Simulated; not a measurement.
# What r²SCAN and PBE0 cost for CH4FGeO

CH4FGeO (SMILES C[OH+][Ge][F]) has 8 atoms, and is taken here with a charge of +1 and with spin multiplicity 3, which need not be its ground state. A run at the PBE0/def2-TZVPD level (207 basis functions) took 11 s, on 2 threads of an Arm Neoverse V1. Every run below took under a minute.

Neighbour distances include: Ge–F 1.73 Å, Ge–O 2.02 Å, C–O 1.47 Å, O–H 0.98 Å. Single point, run with an electronic-structure code. Settings: def2-TZVPD (207 functions); unrestricted. PBE0 took 11 s on 2 threads of an Arm Neoverse V1. Result: energy −2291.81020 hartree.

Another geometry was used too. Neighbour distances include: Ge–F 1.74 Å, Ge–O 2.09 Å, C–O 1.46 Å, O–H 0.97 Å. Single point, computed with an electronic-structure code. Settings: def2-SVP (94 functions); unrestricted; no search from other starts. r²SCAN-D4 took 3.6 s on 2 threads of an Arm Neoverse V1. Result: energy −2291.66286 hartree.

The PBE0/def2-TZVPD run was launched with `dft run input.yaml --threads 2 --pin off --max-ram 4350MiB --events-out events.jsonl --progress --plain --runs-dir runs`.

Times are wall-clock times, each measured once on a host shared with other jobs, which makes it rough. The program was a development build of December 2026, and later builds may differ in speed. Unless noted, its times include a search for a lower state from other starts. The results hold for the settings shown, and need not be converged.
